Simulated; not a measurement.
The cost of calculations on Ge4SiH12

Ge4SiH12 has 17 atoms, and is taken here with a charge of +1 and with spin multiplicity 2. A run at the PBE0-D4/def2-TZVP level (301 basis functions) needed 25 s, on 4 threads of an Arm Neoverse V2.

Neighbour distances: Ge–Ge 2.42 to 2.43 Å, Ge–Si 2.38 Å, Ge–H 1.54 Å, Si–H 1.49 to 1.50 Å. Single points, run with an electronic-structure code. Settings: def2-TZVP (301 functions); unrestricted; no search from other starts. Each run used 4 threads of an Arm Neoverse V2.

Method    Energy (hartree)  Wall time  Notes
PBE-D4    −8602.99860       11 s       started from an earlier run
BHLYP-D4  −8604.34638       28 s       started from an earlier run
PBE0-D4   −8603.25084       25 s

No ratio to PBE-D4 is drawn for BHLYP-D4 or PBE0-D4, because of different settings or a start from an earlier run.

The PBE0-D4 run was launched with:
    dft run in.yaml --threads 4 --pin off --events-out ev --progress --plain --max-ram 4787MiB

Times are wall-clock times, each measured once on a host shared with other jobs, which makes it rough. The times of the program are those of a development build of December 2026. The results hold for the settings shown, and need not be converged.
